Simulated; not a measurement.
# How long does r²SCAN take for SiNH4OCl?

SiNH4OCl (SMILES N.[H][O+]=[Si-]Cl) has 8 atoms, and is taken here as neutral and with spin multiplicity 1. A run at the r²SCAN-D4/def2-SVP level (84 basis functions) finished in 1.5 s, on 2 threads of an AMD EPYC 7R43 (Zen 3).

Neighbour distances: Si–Cl 2.14 Å, Si–O 1.62 Å, O–H 0.96 Å, N–H 1.01 Å. No bond of normal length joins SiHOCl and NH3, which come within 2.34 Å. Single points, computed with an electronic-structure code. Each one ran with 2 threads of an AMD EPYC 7R43 (Zen 3).
- r²SCAN-D4 (def2-SVP, 84 functions; no search from other starts): 1.5 s; energy −881.69152 hartree, HOMO–LUMO gap 4.86 eV
- HF (STO-3G, 32 functions): 0.18 s; energy −870.14210 hartree

No cost ratio is given, since the runs differ in settings.

The r²SCAN-D4/def2-SVP run was launched with `dft run input.yaml --threads 2 --pin off --max-ram 4350MiB --events-out events.jsonl --progress --plain --runs-dir runs`.

Each time is the wall time of a single run on a host shared with other jobs, which makes it rough. The program was a development build of December 2026, and later builds may differ in speed. Unless noted, its times include a search for a lower state from other starts. The results hold for the settings shown, and need not be converged.
